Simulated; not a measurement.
# What PBE and full CI cost for SnH

SnH has 2 atoms, and is taken here with a charge of +1 and with spin multiplicity 3, which need not be its ground state. A run at the full CI/def2-TZVPP level (64 basis functions) finished in 5.5 s, on 1 thread of an Arm Neoverse V2. Every run below took under a minute.

Neighbour distances: Sn–H 1.88 Å. The geometry need not be a minimum. Single points, computed with an electronic-structure code. Settings: core potential.

| Method | Basis | Energy (hartree) | Correlation energy (hartree) | Wall time | Hardware | Notes |
| --- | --- | --- | --- | --- | --- | --- |
| PBE | def2-TZVPP (64 functions) | −214.50080 | – | 1.1 s | 1 thread, Arm Neoverse V2 | unrestricted |
| revPBE | def2-TZVPP (64 functions) | −214.55891 | – | 1.2 s | 1 thread, Arm Neoverse V2 | unrestricted |
| r²SCAN | def2-TZVPP (64 functions) | −214.58373 | – | 2.9 s | 1 thread, Arm Neoverse V2 | unrestricted |
| HF | def2-TZVPP (64 functions) | −213.59436 | – | 0.33 s | 1 thread, Arm Neoverse V2 | unrestricted |
| B3LYP | def2-TZVPP (64 functions) | −214.58009 | – | 1.3 s | 1 thread, Arm Neoverse V2 | unrestricted |
| PBE0 | def2-TZVPP (64 functions) | −214.50997 | – | 0.93 s | 1 thread, Arm Neoverse V2 | unrestricted |
| ωB97M-V | def2-TZVPP (64 functions) | −214.45103 | – | 4.7 s | 1 thread, Arm Neoverse V2 | unrestricted |
| B2PLYP | def2-TZVPP (64 functions) | −214.22817 | – | 1.8 s | 1 thread, Arm Neoverse V2 | 9 frozen orbitals; unrestricted |
| MP2 | def2-SVPD (40 functions) | −213.64563 | −0.06709 | 1.0 s | 1 thread, Arm Neoverse V1 | 4 frozen orbitals; restricted open-shell; also forces |
| RPA@PBE | def2-TZVPP (64 functions) | −213.69941 | −0.12075 | 2.2 s | 1 thread, Arm Neoverse V2 | 9 frozen orbitals; unrestricted |
| SC-NEVPT2(4,4) | def2-TZVPP (64 functions) | −213.63707 | – | 2.7 s | 1 thread, Arm Neoverse V1 | frozen core; restricted open-shell |
| CCSD(T) | def2-TZVPP (64 functions) | −213.65074 | −0.05637 | 1.9 s | 1 thread, Arm Neoverse V2 | 9 frozen orbitals; unrestricted |
| CCSDT(Q) | def2-TZVPP (64 functions) | −213.65117 | −0.05680 | 14 s | 1 thread, Arm Neoverse V2 | 9 frozen orbitals; unrestricted |
| full CI | def2-TZVPP (64 functions) | −213.65035 | – | 5.5 s | 1 thread, Arm Neoverse V2 | 9 frozen orbitals; restricted open-shell |

No ratio to PBE/def2-TZVPP is drawn for the higher levels, because of different hardware or settings or searches for a lower state. CCSDT(Q)/def2-TZVPP lies 0.43 millihartree below CCSD(T)/def2-TZVPP.

The full CI/def2-TZVPP run was launched with `dft run in.yaml --threads 1 --pin off --events-out ev --progress --plain --max-ram 2393MiB`.

Each time is the wall time of a single run on a host shared with other jobs, which makes it rough. The times of the program are those of a development build of December 2026. Unless noted, its times include a search for a lower state from other starts. The results hold for the settings shown, and need not be converged.
